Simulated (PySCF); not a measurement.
# Timings for AlSiH3SCl2: r²SCAN and HSE06

AlSiH3SCl2 has 8 atoms, and is taken here with a charge of +1 and with spin multiplicity 2. A run at the HSE06/ma-def2-SVP level (125 basis functions) took 77 s in PySCF, on 1 thread of an Intel Xeon Platinum 8375C (Ice Lake).

Neighbour distances: Al–Cl 2.10 to 2.11 Å, Si–S 2.19 Å, Al–S 2.17 Å, Si–H 1.50 Å. Single points, run with PySCF 2.14.0 (with in-house routines). Settings: ma-def2-SVP (125 functions); unrestricted; density fitting. Each run used 1 thread of an Intel Xeon Platinum 8375C (Ice Lake).

| Method | Energy (hartree) | Wall time |
| --- | --- | --- |
| r²SCAN-D3(BJ) | −1851.45866 | 3.0 min |
| HSE06 | −1850.99012 | 77 s |

No ratio is drawn from the two times, since the runs differ in settings.

Each time is the wall time of a single run on a shared host, where other jobs can slow it. Results belong to these settings; their convergence is not shown here.
